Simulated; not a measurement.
# Timings for C2H3LiMgSi: HF and r²SCAN

C2H3LiMgSi has 8 atoms, and is taken here as neutral and with spin multiplicity 1. A run at the r²SCAN-D4/def2-SVP level (88 basis functions) needed 1.6 s, on 2 threads of an Intel Xeon Platinum 8259CL (Cascade Lake).

Neighbour distances include: Mg–Si 2.45 Å, Mg–C 2.16 Å, Li–Mg 2.73 Å, C–C 1.21 Å. Single points, computed with an electronic-structure code. Each one ran with 2 threads of an Intel Xeon Platinum 8259CL (Cascade Lake).
- r²SCAN-D4 (def2-SVP, 88 functions; no search from other starts): 1.6 s; energy −574.60163 hartree
- HF (STO-3G, 36 functions): 0.20 s; energy −566.46599 hartree

No cost ratio is given, since the runs differ in settings.

The r²SCAN-D4/def2-SVP run was launched with `dft run input.yaml --threads 2 --pin off --max-ram 4350MiB --events-out events.jsonl --progress --plain --runs-dir runs`.

Times are wall-clock times, each measured once on a host shared with other jobs, which makes it rough. The times of the program are those of a development build of December 2026. Unless noted, its times include a search for a lower state from other starts. Results belong to these settings; their convergence is not shown here.
